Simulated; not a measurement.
# Si54As: results and run times by method

The system is a supercell of composition Si54As with a charge of −1 per cell. A run at the HSE06 level (55 atoms, 1×1×1 shifted k mesh) needed 34 s, on 8 threads of an Intel Xeon 6975P-C (Granite Rapids), building on an earlier run. Every run below took under a minute.

Cell: 55 atoms, edges of 11.603 Å, angles of 60°, 20.08 Å³ per atom. Single points with forces, run with an electronic-structure code. Settings: no spin polarisation. Each one ran with 8 threads of an Intel Xeon 6975P-C (Granite Rapids).

| Method | Basis | k mesh | Gap (eV) | Largest force (eV/Å) | Wall time | Notes |
| --- | --- | --- | --- | --- | --- | --- |
| PBE | PAW (an earlier set), 420 eV | 2×2×2 shifted | 0.38 | 0.016 | 6.2 s | started from an earlier run; also populations and analysis of states |
| r²SCAN | PAW (an earlier set), 500 eV | 2×2×2 shifted | 0.45 | 0.348 | 16 s |  |
| HSE06 | PAW (an earlier set), 420 eV | 1×1×1 shifted | – | 0.614 | 34 s | started from an earlier run; also populations and analysis of states |

No ratio to PBE is drawn for r²SCAN or HSE06, since the runs differ in settings. At one k point in this cell, the results of HSE06 may be off.

The HSE06 run was launched with `dft run input.yaml --threads 8 --pin off --max-ram 19783MiB --backend cpu --events-out ev --progress --plain --runs-dir out`.

Each time is the wall time of a single run on a host shared with other jobs, which makes it rough. The program was a development build of December 2026, and later builds may differ in speed. Gaps lie between the cell's highest filled and lowest empty level on the k mesh. Results belong to these settings; their convergence is not shown here.
